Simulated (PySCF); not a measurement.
# Timings for C7H9FOS: PBE0 and B3LYP

C7H9FOS (SMILES C#CC1(C)CS(=O)CC1F) has 19 atoms, and is taken here as neutral and with spin multiplicity 1. An NMR calculation at the B3LYP/pcSseg-1 level (222 basis functions) needed 77 s in PySCF, on 1 thread of an Arm Neoverse N1.

Neighbour distances include: S–O 1.50 Å, C–S 1.84 to 1.87 Å, C–F 1.37 Å, C–C 1.21 to 1.55 Å. NMR calculations, computed with PySCF 2.14.0 (with in-house routines). Settings: pcSseg-1 (222 functions); density fitting. Each one ran with 1 thread of an Arm Neoverse N1.

| Method | Mean C shielding (ppm) | Mean H shielding (ppm) | HOMO–LUMO gap (eV) | Wall time | Notes |
| --- | --- | --- | --- | --- | --- |
| B3LYP | 111.9 | 28.96 | 6.48 | 77 s |  |
| PBE0 | 118.0 | 28.82 | 6.94 | 80 s | also field gradients |

No ratio is drawn from the two times, since the runs differ in settings.

Each time is the wall time of a single run on a host shared with other jobs, which makes it rough. Results belong to these settings; their convergence is not shown here.
